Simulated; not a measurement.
# How long does CCSD(T) take for C4H8BFN2?

C4H8BFN2 (SMILES C=C[B-](F)(C#N)[NH2+]C) has 16 atoms, and is taken here as neutral and with spin multiplicity 1. A run at the CCSD(T)/def2-SVP level (152 basis functions) took 45 s, on 4 threads of an Arm Neoverse V1.

Neighbour distances include: B–F 1.39 Å, C–N 1.16 to 1.48 Å, C–C 1.34 Å, B–N 1.68 Å. Single points, run with an electronic-structure code. Hardware for each run: 4 threads of an Arm Neoverse V1.
- PBE0 (def2-SVPD, 227 functions; also forces): 6.3 s; energy −390.77979 hartree, HOMO–LUMO gap 7.18 eV, dipole 6.99 D
- MP2 (def2-TZVPP, 360 functions; 8 frozen orbitals): 11 s; energy −390.78889 hartree, correlation energy −1.41137 hartree
- CCSD(T) (def2-SVP, 152 functions; 8 frozen orbitals): 45 s; energy −390.16430 hartree, correlation energy −1.23728 hartree

No ratio to PBE0/def2-SVPD is drawn for MP2/def2-TZVPP or CCSD(T)/def2-SVP, since the runs differ in settings.

Another geometry was used too. Neighbour distances include: B–F 1.39 Å, C–N 1.15 to 1.46 Å, C–C 1.32 Å, B–N 1.69 Å. Single point, run with an electronic-structure code. Settings: def2-SVP (152 functions); no search from other starts. r²SCAN-D4 took 2.0 s on 4 threads of an Arm Neoverse V1. Result: energy −390.98244 hartree.

The CCSD(T)/def2-SVP run was launched with `dft run input.yaml --threads 4 --pin off --max-ram 7830MiB --events-out events.jsonl --progress --plain --runs-dir runs`.

Times are wall-clock times, each measured once on a shared host, where other jobs can slow it. The times of the program are those of a development build of December 2026. Unless noted, its times include a search for a lower state from other starts. The results hold for the settings shown, and need not be converged.
